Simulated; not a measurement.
# C6H7BS at 3 levels of theory: results, times and hardware

C6H7BS (SMILES C=CB1C=CC=C1S) has 15 atoms, and is taken here as neutral and with spin multiplicity 1. A run at the CCSD(T)/def2-SVP level (151 basis functions) took 2.0 min, on 2 threads of an Intel Xeon at 2.5 GHz (Skylake/Cascade Lake). Every run below took under five minutes.

Neighbour distances include: C–S 1.75 Å, C–C 1.35 to 1.50 Å, B–C 1.54 to 1.61 Å, S–H 1.35 Å. Single points, run with an electronic-structure code. Hardware for each run: 2 threads of an Intel Xeon at 2.5 GHz (Skylake/Cascade Lake).
- MP2 (def2-TZVPP, 357 functions; 12 frozen orbitals): 75 s; energy −654.75008 hartree, correlation energy −1.20943 hartree
- CCSD(T) (def2-SVP, 151 functions; 12 frozen orbitals): 2.0 min; energy −654.22297 hartree, correlation energy −1.10004 hartree

No cost ratio is given, since the runs differ in settings.

Another geometry was used too. Neighbour distances include: C–S 1.75 Å, C–C 1.34 to 1.47 Å, B–C 1.54 to 1.60 Å, S–H 1.33 Å. Single point, computed with an electronic-structure code. Settings: def2-SVP (151 functions); no search from other starts. r²SCAN-D4 took 6.3 s on 2 threads of an Intel Xeon at 2.5 GHz (Skylake/Cascade Lake). Result: energy −655.32709 hartree, HOMO–LUMO gap 1.22 eV.

The CCSD(T)/def2-SVP run was launched with `dft run input.yaml --threads 2 --pin off --max-ram 5220MiB --events-out events.jsonl --progress --plain --runs-dir runs`.

Each time is the wall time of a single run on a shared host, where other jobs can slow it. The times of the program are those of a development build of December 2026. Unless noted, its times include a search for a lower state from other starts. Results belong to these settings; their convergence is not shown here.
